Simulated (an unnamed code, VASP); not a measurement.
# Timings for Ca3PbSe: PBE and r²SCAN

The system is a crystal of composition Ca3PbSe. A relaxation of cell and atoms at the r²SCAN level (5 atoms, 4×4×4 k mesh) finished in 9.6 min in VASP, with 1 MPI rank on an Intel Xeon.

Starting cell: 5 atoms, space group Pm-3m, edges of 5.430 Å, angles of 90°, 32.02 Å³ per atom. Relaxation of cell and atoms, computed with VASP 6.6.1. Settings: plane waves to 600 eV with PAW (Ca_sv, Pb_d, Se); a 4×4×4 k mesh; no spin polarisation. r²SCAN took 9.6 min with 1 MPI rank on an Intel Xeon. Result: relaxed volume 32.87 Å³/atom, gap 0.09 eV.

The time of r²SCAN includes a first step with PBE, which took 56 s.

Another cell: 5 atoms, space group Pm-3m, edges of 5.485 Å, angles of 90°, 33.01 Å³ per atom. Single point with forces and stress, computed with the unnamed code. Settings: plane waves to 420 eV with PAW; a 4×4×4 k mesh; no spin polarisation. PBE result: gap 0.05 eV, pressure 0.3 GPa.

Each step of the r²SCAN run was launched with `mpirun -np 1 vasp_std > vasp.out`.

Each time is the wall time of a single run on a shared host, where other jobs can slow it. Gaps are read on the k mesh, which can miss the band edges. The results hold for the settings shown, and need not be converged.
